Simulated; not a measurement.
# Timings for Ga3Sb2P: PBE, HSE06 and more

The system is a crystal of composition Ga3Sb2P. A run at the HSE06 level (6 atoms, 4×4×4 k mesh) took 3.5 min, on 4 threads of an Arm Neoverse V1. Every run below took under five minutes.

Cell: 6 atoms, space group Imm2, edges of 7.225 Å, angles of 146.4°, 60° and 131.9°, 25.67 Å³ per atom. Single points with forces, stress and bands on a path, run with an electronic-structure code. Settings: no spin polarisation. Hardware for each run: 4 threads of an Arm Neoverse V1.

| Method | Basis | k mesh | Gap (eV) | Pressure (GPa) | Largest force (eV/Å) | Wall time | Notes |
| --- | --- | --- | --- | --- | --- | --- | --- |
| PBE | PAW, 420 eV | 8×8×8 | 0.13 | 2.1 | 0.054 | 35 s |  |
| r²SCAN | PAW, 500 eV | 8×8×8 | 0.52 | 0.0 | 0.003 | 43 s | also fields on a grid |
| HSE06 | PAW, 420 eV | 4×4×4 | 0.89 | 0.3 | 0.029 | 3.5 min |  |

No ratio to PBE is drawn for r²SCAN or HSE06, since the runs differ in settings.

Starting cell: 6 atoms, space group Imm2, edges of 7.313 Å, angles of 146.4°, 60° and 131.8°, 26.61 Å³ per atom. Relaxation of cell and atoms, run with an electronic-structure code. Settings: plane waves to 500 eV with PAW; a 6×6×6 k mesh; no spin polarisation. r²SCAN took 92 s on 4 threads of an Arm Neoverse V1. Result: relaxed volume 25.67 Å³/atom, gap 0.52 eV.

The HSE06 run was launched with `dft run input.yaml --threads 4 --pin off --max-ram 6451MiB --backend cpu --events-out ev --progress --plain --runs-dir out`.

Each time is the wall time of a single run on a shared host, where other jobs can slow it. The times of the program are those of a development build of December 2026. Gaps are read on the k mesh, which can miss the band edges. The results hold for the settings shown, and need not be converged.
